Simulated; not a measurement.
Timings for BSiNH3: PBE, CCSD(T) and more

BSiNH3 has 6 atoms, and is taken here as neutral and with spin multiplicity 2. A run at the CCSD(T)/def2-SVP level (61 basis functions) needed 5.4 s, on 1 thread of an Intel Xeon Platinum 8259CL (Cascade Lake). Every run below took under ten seconds.

Neighbour distances include: Si–N 1.79 Å, B–Si 1.96 Å, B–N 1.38 Å, Si–H 1.51 Å. Single points, computed with an electronic-structure code. Settings: def2-SVP (61 functions); unrestricted. Each run used 1 thread of an Intel Xeon Platinum 8259CL (Cascade Lake).

Method   Energy (hartree)  Correlation energy (hartree)  Wall time  Notes
PBE      −370.43763        –                             2.7 s
r²SCAN   −370.62067        –                             6.0 s
HF       −369.61240        –                             1.2 s
B3LYP    −370.71804        –                             3.3 s
ωB97M-V  −370.63398        –                             8.7 s
MP2      −369.94107        −0.32867                      1.1 s      7 frozen orbitals
CCSD(T)  −369.98578        −0.37338                      5.4 s      7 frozen orbitals

No ratio to PBE is drawn for the higher levels, because of different settings or searches for a lower state. MP2 gives 88 % of the correlation energy of CCSD(T).

The CCSD(T) run was launched with:
    dft run in.yaml --threads 1 --pin off --max-ram 3480MiB --events-out events.jsonl --progress --plain --runs-dir runs

Times are wall-clock times, each measured once on a shared host, where other jobs can slow it. The program was a development build of December 2026, and later builds may differ in speed. Unless noted, its times include a search for a lower state from other starts. The results hold for the settings shown, and need not be converged.
